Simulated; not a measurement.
# Timings for CH3AlBF: PBE, CCSD(T) and more

CH3AlBF has 7 atoms, and is taken here as neutral and with spin multiplicity 1. A run at the CCSD(T)/def2-TZVPP level (177 basis functions) finished in 24 s, on 2 threads of an Arm Neoverse V2.

Neighbour distances include: Al–F 1.81 Å, Al–C 1.83 Å, Al–B 2.28 Å, B–F 1.63 Å. Single points, run with an electronic-structure code. Settings: def2-TZVPP (177 functions). Hardware for each run: 2 threads of an Arm Neoverse V2.

| Method | Energy (hartree) | Correlation energy (hartree) | HOMO–LUMO gap (eV) | Wall time | Notes |
| --- | --- | --- | --- | --- | --- |
| PBE-D4 | −406.79482 | – | – | 1.4 s |  |
| r²SCAN-D4 | −407.01337 | – | – | 2.9 s |  |
| B3LYP-D4 | −407.15934 | – | – | 2.2 s |  |
| PBE0-D4 | −406.82681 | – | 5.61 | 2.0 s |  |
| ωB97M-V | −407.05144 | – | – | 6.5 s |  |
| CCSD(T) | −406.37690 | −0.63531 | – | 24 s | 8 frozen orbitals |

With matching settings and hardware, r²SCAN-D4 took about 2.1 times as long as PBE-D4, ωB97M-V about 4.7 times and CCSD(T) about 17 times.

The CCSD(T) run was launched with `dft run in.yaml --threads 2 --pin off --events-out ev --progress --plain --max-ram 4352MiB`.

Times are wall-clock times, each measured once on a shared host, where other jobs can slow it. The times of the program are those of a development build of December 2026. Unless noted, its times include a search for a lower state from other starts. Results belong to these settings; their convergence is not shown here.
